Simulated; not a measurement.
# How long does r²SCAN take for CH3ClGe?

CH3ClGe (SMILES Cl[CH2][GeH]) has 6 atoms, and is taken here as neutral and with spin multiplicity 1. A run at the r²SCAN-D4/def2-SVP level (79 basis functions) finished in 1.3 s, on 2 threads of an Arm Neoverse V1.

Neighbour distances: Ge–C 2.04 Å, C–Cl 1.79 Å, Ge–H 1.63 Å, C–H 1.09 Å. Single points, run with an electronic-structure code. Hardware for each run: 2 threads of an Arm Neoverse V1.
- r²SCAN-D4 (def2-SVP, 79 functions; no search from other starts): 1.3 s; energy −2576.56045 hartree
- HF (STO-3G, 35 functions): 0.14 s; energy −2545.41435 hartree

No cost ratio is given, since the runs differ in settings.

The r²SCAN-D4/def2-SVP run was launched with `dft run input.yaml --threads 2 --pin off --max-ram 4350MiB --events-out events.jsonl --progress --plain --runs-dir runs`.

Each time is the wall time of a single run on a shared host, where other jobs can slow it. The program was a development build of December 2026, and later builds may differ in speed. Unless noted, its times include a search for a lower state from other starts. The results hold for the settings shown, and need not be converged.
